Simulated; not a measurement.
C2H8AlBS at 2 levels of theory: results, times and hardware

C2H8AlBS has 13 atoms, and is taken here as neutral and with spin multiplicity 1. A run at the r²SCAN-D4/def2-SVP level (118 basis functions) took 1.3 s, on 2 threads of an Intel Xeon 6975P-C (Granite Rapids). Every run below took under ten seconds.

Neighbour distances include: C–S 1.85 Å, B–S 1.96 Å, Al–C 1.98 to 1.99 Å, B–C 1.59 Å. Single points, run with an electronic-structure code. Each run used 2 threads of an Intel Xeon 6975P-C (Granite Rapids).

Method     Basis                     Energy (hartree)  HOMO–LUMO gap (eV)  Wall time  Notes
r²SCAN-D4  def2-SVP (118 functions)  −746.07649        4.84                1.3 s      no search from other starts
HF         STO-3G (41 functions)     −736.04546        –                   0.16 s

No cost ratio is given, since the runs differ in settings.

The r²SCAN-D4/def2-SVP run was launched with:
    dft run input.yaml --threads 2 --pin off --max-ram 5220MiB --events-out events.jsonl --progress --plain --runs-dir runs

Times are wall-clock times, each measured once on a host shared with other jobs, which makes it rough. The times of the program are those of a development build of December 2026. Unless noted, its times include a search for a lower state from other starts. Results belong to these settings; their convergence is not shown here.
